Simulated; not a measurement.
# C5H4BNO at 2 levels of theory: results, times and hardware

C5H4BNO (SMILES N#CB1C=CC=C1O) has 12 atoms, and is taken here as neutral and with spin multiplicity 1. A run at the r²SCAN-D4/def2-SVP level (132 basis functions) finished in 7.8 s, on 2 threads of an Intel Xeon at 2.5 GHz (Skylake/Cascade Lake).

Neighbour distances include: C–O 1.35 Å, C–N 1.15 Å, C–C 1.34 to 1.47 Å, B–C 1.51 to 1.62 Å. Single points, run with an electronic-structure code. Each one ran with 2 threads of an Intel Xeon at 2.5 GHz (Skylake/Cascade Lake).

| Method | Basis | Energy (hartree) | HOMO–LUMO gap (eV) | Wall time | Notes |
| --- | --- | --- | --- | --- | --- |
| r²SCAN-D4 | def2-SVP (132 functions) | −347.24187 | 1.15 | 7.8 s | no search from other starts |
| HF | STO-3G (44 functions) | −341.22960 | – | 2.1 s |  |

No cost ratio is given, since the runs differ in settings. A busy host probably lengthened the run of HF/STO-3G.

The r²SCAN-D4/def2-SVP run was launched with `dft run input.yaml --threads 2 --pin off --max-ram 5220MiB --events-out events.jsonl --progress --plain --runs-dir runs`.

Each time is the wall time of a single run on a shared host, where other jobs can slow it. The times of the program are those of a development build of December 2026. Unless noted, its times include a search for a lower state from other starts. Results belong to these settings; their convergence is not shown here.
